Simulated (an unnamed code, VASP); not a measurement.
What PBE and HSE06 cost for LiSi24O48

The system is a supercell of composition LiSi24O48 with a charge of +1 per cell. A run at the HSE06 level (73 atoms, 1×1×1 k mesh) took 6.0 s in the unnamed code, on one NVIDIA H100 GPU and 4 threads of an AMD EPYC 7R13 (Zen 3).

Cell: 73 atoms, edges of 10.042, 10.042 and 11.019 Å, angles of 90°, 90° and 120°, 13.18 Å³ per atom. Single points with forces, computed with the unnamed code. Settings: no spin polarisation. Each one ran with one NVIDIA H100 GPU and 4 threads of an AMD EPYC 7R13 (Zen 3).

Method  Basis                         k mesh         Gap (eV)  Largest force (eV/Å)  Wall time
PBE     PAW (an earlier set), 420 eV  1×1×1 shifted  6.42      0.019                 1.8 s
r²SCAN  PAW (an earlier set), 500 eV  1×1×1          6.25      0.284                 2.2 s
HSE06   PAW (an earlier set), 420 eV  1×1×1          7.44      0.351                 6.0 s

No ratio to PBE is drawn for r²SCAN or HSE06, since the runs differ in settings.

Cell: 73 atoms, edges of 10.042, 10.042 and 11.019 Å, angles of 90°, 90° and 120°, 13.18 Å³ per atom. Its atoms' positions may differ from those above. Single points with forces and stress, run with VASP 6.6.1. Settings: a 1×1×1 k mesh; no spin polarisation.

Method  Basis                       Largest force (eV/Å)  Hardware                                              Notes
PBE     PAW (Li_sv, O, Si), 650 eV  0.028                 1 MPI rank, AMD EPYC (Zen 5)                          also fields on a grid
r²SCAN  PAW (Li_sv, O, Si), 720 eV  0.300                 1 MPI rank, Intel Xeon
HSE06   PAW (Li_sv, O, Si), 650 eV  0.382                 1 × NVIDIA H100 + 4 MPI ranks, AMD EPYC 7R13 (Zen 3)  PRECFOCK = Fast

Each step of the HSE06 (VASP) run was launched with:
    mpirun -np 4 vasp_gam > vasp.out

Times are wall-clock times, each measured once on a shared host, where other jobs can slow it. Other jobs may have used the GPU too. The times of the unnamed code are those of a development build of December 2026. Gaps lie between the cell's highest filled and lowest empty level on the k mesh. The 1×1×1 mesh is coarse, and a denser one would cost more. The results hold for the settings shown, and need not be converged.
